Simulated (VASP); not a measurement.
# The cost of calculations on LiBaAs

The system is a crystal of composition LiBaAs. A run at the r²SCAN level (3 atoms, 6×6×4 k mesh) took 2.5 min in VASP, with 1 MPI rank on an Intel Xeon Platinum 8488C (Sapphire Rapids).

Cell: 3 atoms, space group P-6m2, edges of 4.532, 4.532 and 4.605 Å, angles of 90°, 90° and 120°, 27.31 Å³ per atom. Single points with forces and stress, computed with VASP 6.6.1. Settings: no spin polarisation.

| Method | Basis | k mesh | Gap (eV) | Pressure (GPa) | Wall time | Hardware | Notes |
| --- | --- | --- | --- | --- | --- | --- | --- |
| PBE | PAW (As, Ba_sv, Li_sv), 750 eV | 9×9×6 | 0.59 | 0.4 | 2.3 min | 1 MPI rank, AMD EPYC 7R13 (Zen 3) |  |
| PBEsol | PAW (As, Ba_sv, Li_sv), 750 eV | 9×9×8 | 0.50 | −1.1 | 68 s | 1 MPI rank, Intel Xeon Platinum 8488C (Sapphire Rapids) | also fields on a grid |
| r²SCAN | PAW (As, Ba_sv, Li_sv), 830 eV | 6×6×4 | 0.95 | 0.1 | 2.5 min | 1 MPI rank, Intel Xeon Platinum 8488C (Sapphire Rapids) |  |

No ratio to PBE is drawn for r²SCAN, since the runs differ in hardware and settings. The time of r²SCAN includes a first step with PBE, which took 37 s. A busy host probably lengthened the run of PBE.

Each step of the r²SCAN run was launched with `mpirun -np 1 vasp_std > vasp.out`.

Times are wall-clock times, each measured once on a host shared with other jobs, which makes it rough. Gaps are read on the k mesh, which can miss the band edges. Results belong to these settings; their convergence is not shown here.
